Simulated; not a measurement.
# What PBE and RPA@PBE cost for Hg5

Hg5 has 5 atoms, and is taken here with a charge of +1 and with spin multiplicity 2. A run at the RPA@PBE/def2-TZVP level (215 basis functions) needed 19 s, on 4 threads of an Arm Neoverse V2, building on an earlier run. Every run below took under a minute.

Neighbour distances: Hg–Hg 3.20 to 3.21 Å. Single points, computed with an electronic-structure code. Settings: def2-TZVP (215 functions); unrestricted; no search from other starts; core potential; started from an earlier run. Hardware for each run: 4 threads of an Arm Neoverse V2.

| Method | Energy (hartree) | Correlation energy (hartree) | Wall time | Notes |
| --- | --- | --- | --- | --- |
| BLYP | −767.24683 | – | 8.5 s |  |
| PBE | −767.51689 | – | 8.0 s | also forces |
| r²SCAN | −767.66625 | – | 15 s |  |
| B3LYP | −767.61078 | – | 15 s |  |
| PBE0 | −767.30852 | – | 12 s |  |
| B2PLYP | −766.37107 | – | 19 s | no frozen orbitals |
| MP2 | −764.75149 | −2.25310 | 14 s | no frozen orbitals |
| RPA@PBE | −765.19912 | −2.79068 | 19 s | no frozen orbitals |

No ratio to PBE is drawn for the higher levels, since the runs differ in settings.

The RPA@PBE run was launched with `dft run in.yaml --threads 4 --pin off --events-out ev --progress --plain --max-ram 4787MiB`.

Each time is the wall time of a single run on a shared host, where other jobs can slow it. The times of the program are those of a development build of December 2026. The results hold for the settings shown, and need not be converged.
